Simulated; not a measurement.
# What PBE and r²SCAN cost for Ti3W2N5

The system is a crystal of composition Ti3W2N5. A run at the r²SCAN level (10 atoms, 18×18×4 k mesh) took 14 min, on 1 thread of an Intel Xeon at 2.5 GHz (Skylake/Cascade Lake).

Cell: 10 atoms, space group P-6m2, edges of 2.874, 2.874 and 13.957 Å, angles of 90°, 90° and 120°, 9.98 Å³ per atom. Single points with forces, stress, bands on a path, DOS, Bader charges and populations, computed with an electronic-structure code. Settings: an 18×18×4 k mesh; no spin polarisation. Each one ran with 1 thread of an Intel Xeon at 2.5 GHz (Skylake/Cascade Lake).

| Method | Basis | Gap (eV) | Pressure (GPa) | Largest force (eV/Å) | Wall time | Notes |
| --- | --- | --- | --- | --- | --- | --- |
| PBE | PAW, 420 eV | none | 0.0 | 0.009 | 9.5 min |  |
| r²SCAN | PAW, 500 eV | none | −4.3 | 0.208 | 14 min | also fields on a grid |

No ratio is drawn from the two times, since the runs differ in settings.

The r²SCAN run was launched with `dft run input.yaml --threads 1 --pin off --max-ram 2560MiB --backend cpu --events-out ev --progress --plain --runs-dir out`.

Times are wall-clock times, each measured once on a shared host, where other jobs can slow it. The program was a development build of December 2026, and later builds may differ in speed. The results hold for the settings shown, and need not be converged.
